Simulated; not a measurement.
# C5H6N2Si at 3 levels of theory: results, times and hardware

C5H6N2Si (SMILES N#Cc1cc[nH]c1[SiH3]) has 14 atoms, and is taken here as neutral and with spin multiplicity 1. A run at the CCSD(T)/def2-SVP level (146 basis functions) took 80 s, on 2 threads of an Intel Xeon at 2.5 GHz (Skylake/Cascade Lake). Every run below took under five minutes.

Neighbour distances include: Si–C 1.87 Å, C–N 1.16 to 1.37 Å, C–C 1.38 to 1.43 Å, Si–H 1.49 Å. Single points, computed with an electronic-structure code. Each one ran with 2 threads of an Intel Xeon at 2.5 GHz (Skylake/Cascade Lake).

| Method | Basis | Energy (hartree) | Correlation energy (hartree) | Wall time | Notes |
| --- | --- | --- | --- | --- | --- |
| MP2 | def2-TZVPP (343 functions) | −592.06251 | −1.29522 | 51 s | 12 frozen orbitals |
| CCSD(T) | def2-SVP (146 functions) | −591.48346 | −1.15526 | 80 s | 12 frozen orbitals |

No ratio is drawn from the two times, since the runs differ in settings.

Another geometry was used too. Neighbour distances include: Si–C 1.87 Å, C–N 1.15 to 1.36 Å, C–C 1.37 to 1.42 Å, Si–H 1.46 to 1.47 Å. Single point, run with an electronic-structure code. Settings: def2-SVP (146 functions); no search from other starts. r²SCAN-D4 took 5.7 s on 2 threads of an Intel Xeon at 2.5 GHz (Skylake/Cascade Lake). Result: energy −592.60135 hartree, HOMO–LUMO gap 4.68 eV.

The CCSD(T)/def2-SVP run was launched with `dft run input.yaml --threads 2 --pin off --max-ram 5220MiB --events-out events.jsonl --progress --plain --runs-dir runs`.

Each time is the wall time of a single run on a shared host, where other jobs can slow it. The program was a development build of December 2026, and later builds may differ in speed. Unless noted, its times include a search for a lower state from other starts. The results hold for the settings shown, and need not be converged.
